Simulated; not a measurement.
# CH6B2S at 11 levels of theory: results, times and hardware

CH6B2S (SMILES BCBS) has 10 atoms, and is taken here as neutral and with spin multiplicity 1. A run at the CCSD(T)/def2-TZVPP level (219 basis functions) took 2.2 min, on 2 threads of an Intel Xeon at 2.5 GHz.

Neighbour distances include: B–S 1.78 Å, B–C 1.55 to 1.57 Å, S–H 1.35 Å, C–H 1.09 to 1.10 Å. Single points, run with an electronic-structure code. Each run used 2 threads of an Intel Xeon at 2.5 GHz.

| Method | Basis | Energy (hartree) | Correlation energy (hartree) | HOMO–LUMO gap (eV) | Dipole (D) | Wall time | Notes |
| --- | --- | --- | --- | --- | --- | --- | --- |
| BLYP-D4 | def2-TZVPP (219 functions) | −489.61173 | – | 4.22 | – | 9.6 s |  |
| revPBE-D4 | def2-TZVPP (219 functions) | −489.57747 | – | 4.28 | – | 8.6 s |  |
| B97M-V | def2-TZVPP (219 functions) | −489.58250 | – | 4.80 | – | 24 s |  |
| r²SCAN-D4 | def2-TZVPP (219 functions) | −489.56864 | – | 4.78 | 1.31 | 15 s | also forces |
| HSE06-D4 | def2-TZVPP (219 functions) | −489.38294 | – | 5.53 | – | 11 s |  |
| LC-ωPBE | def2-TZVPP (219 functions) | −489.47419 | – | 11.25 | – | 12 s |  |
| PBE0-D4 | def2-TZVPP (219 functions) | −489.39754 | – | 6.31 | – | 9.6 s |  |
| B2PLYP | def2-TZVPP (219 functions) | −489.43517 | – | – | – | 19 s | 8 frozen orbitals |
| MP2 | def2-QZVPP (421 functions) | −488.92879 | −0.59485 | – | – | 55 s | 8 frozen orbitals |
| RPA@PBE | def2-TZVPP (219 functions) | −489.27056 | −0.99471 | – | – | 13 s | 8 frozen orbitals |
| CCSD(T) | def2-TZVPP (219 functions) | −488.95303 | −0.63456 | – | – | 2.2 min | 8 frozen orbitals |

On like hardware and at like settings, B2PLYP/def2-TZVPP took about 1.9 times as long as BLYP-D4/def2-TZVPP, RPA@PBE/def2-TZVPP about 1.3 times and CCSD(T)/def2-TZVPP about 14 times. No ratio to BLYP-D4/def2-TZVPP is drawn for r²SCAN-D4/def2-TZVPP or MP2/def2-QZVPP, since the runs differ in settings.

The CCSD(T)/def2-TZVPP run was launched with `dft run in.yaml --threads 2 --pin off --events-out ev --progress --plain --max-ram 4352MiB`.

Each time is the wall time of a single run on a host shared with other jobs, which makes it rough. The times of the program are those of a development build of December 2026. Unless noted, its times include a search for a lower state from other starts. The results hold for the settings shown, and need not be converged.
